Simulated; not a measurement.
# C4B2 at 6 levels of theory: results, times and hardware

C4B2 has 6 atoms, and is taken here as neutral and with spin multiplicity 1. A run at the CCSD(T)/def2-TZVPP level (186 basis functions) needed 29 s, on 4 threads of an Arm Neoverse V2, building on an earlier run.

Neighbour distances: C–C 1.46 to 1.70 Å, B–C 1.53 to 1.86 Å, B–B 1.59 Å. Single points, computed with an electronic-structure code. Settings: no search from other starts; started from an earlier run. Each one ran with 4 threads of an Arm Neoverse V2.

| Method | Basis | Energy (hartree) | Correlation energy (hartree) | HOMO–LUMO gap (eV) | Dipole (D) | Wall time | Notes |
| --- | --- | --- | --- | --- | --- | --- | --- |
| PBE-D4 | def2-TZVP (186 functions) | −201.52566 | – | 2.03 | 2.03 | 1.4 s | also forces |
| revPBE-D4 | def2-TZVP (186 functions) | −201.76310 | – | 2.04 | – | 1.2 s |  |
| r²SCAN-D4 | def2-TZVP (186 functions) | −201.65665 | – | 2.27 | – | 2.7 s |  |
| BHLYP-D4 | def2-TZVP (186 functions) | −201.60874 | – | 5.59 | – | 1.6 s |  |
| PBE0-D4 | def2-TZVP (186 functions) | −201.51597 | – | 3.81 | – | 1.4 s |  |
| CCSD(T) | def2-TZVPP (186 functions) | −201.29407 | −0.89146 | – | – | 29 s | 6 frozen orbitals |

No ratio to PBE-D4/def2-TZVP is drawn for the higher levels, since the runs differ in settings.

The CCSD(T)/def2-TZVPP run was launched with `dft run in.yaml --threads 4 --pin off --events-out ev --progress --plain --max-ram 3916MiB`.

Times are wall-clock times, each measured once on a shared host, where other jobs can slow it. The program was a development build of December 2026, and later builds may differ in speed. Results belong to these settings; their convergence is not shown here.
